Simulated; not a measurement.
# Timings for Ca5GeN2: PBE and r²SCAN

The system is a crystal of composition Ca5GeN2. A run at the r²SCAN level (8 atoms, 10×10×10 k mesh) finished in 44 s, on 1 thread of an Intel Xeon 6975P-C (Granite Rapids). Every run below took under five minutes.

Starting cell: 8 atoms, space group I4/mmm, edges of 8.507 Å, angles of 147.4°, 147.4° and 46.7°, 22.24 Å³ per atom. Relaxation of cell and atoms, computed with an electronic-structure code. Settings: plane waves to 420 eV with PAW; a 10×10×10 k mesh; no spin polarisation. PBE took 1.8 min on 1 thread of an Intel Xeon 6975P-C (Granite Rapids). Result: relaxed volume 22.40 Å³/atom, gap 0.32 eV.

Another cell: 8 atoms, space group I4/mmm, edges of 8.522 Å, angles of 147.4°, 147.4° and 46.8°, 22.40 Å³ per atom. Single point with forces and stress, computed with an electronic-structure code. Settings: plane waves to 500 eV with PAW; a 10×10×10 k mesh; no spin polarisation. r²SCAN took 44 s on 1 thread of an Intel Xeon 6975P-C (Granite Rapids). Result: gap 0.64 eV, pressure −1.0 GPa, largest force 0.041 eV/Å.

The r²SCAN run was launched with `dft run input.yaml --threads 1 --pin off --max-ram 2560MiB --backend cpu --events-out ev --progress --plain --runs-dir out`.

Times are wall-clock times, each measured once on a host shared with other jobs, which makes it rough. The times of the program are those of a development build of December 2026. Gaps are read on the k mesh, which can miss the band edges. Results belong to these settings; their convergence is not shown here.
